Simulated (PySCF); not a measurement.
What LC-ωPBE and PBE0 cost for C5H7NO2

C5H7NO2 (SMILES COCc1cnoc1) has 15 atoms, and is taken here as neutral and with spin multiplicity 1. An NMR calculation at the PBE0/pcSseg-1 level (171 basis functions) needed 21 s in PySCF, on 1 thread of an Arm Neoverse V1. Every run below took under a minute.

Neighbour distances include: N–O 1.35 Å, C–O 1.33 to 1.41 Å, C–N 1.30 Å, C–C 1.37 to 1.50 Å. NMR calculations with field gradients, computed with PySCF 2.14.0 (with in-house routines). Settings: density fitting. Each one ran with 1 thread of an Arm Neoverse V1.

Method   Basis                     Mean C shielding (ppm)  Mean H shielding (ppm)  HOMO–LUMO gap (eV)  Wall time
LC-ωPBE  cc-pVDZ (147 functions)   92.4                    26.81                   12.12               47 s
PBE0     pcSseg-1 (171 functions)  73.0                    26.57                   7.03                21 s

No ratio is drawn from the two times, since the runs differ in settings.

Times are wall-clock times, each measured once on a shared host, where other jobs can slow it. Results belong to these settings; their convergence is not shown here.
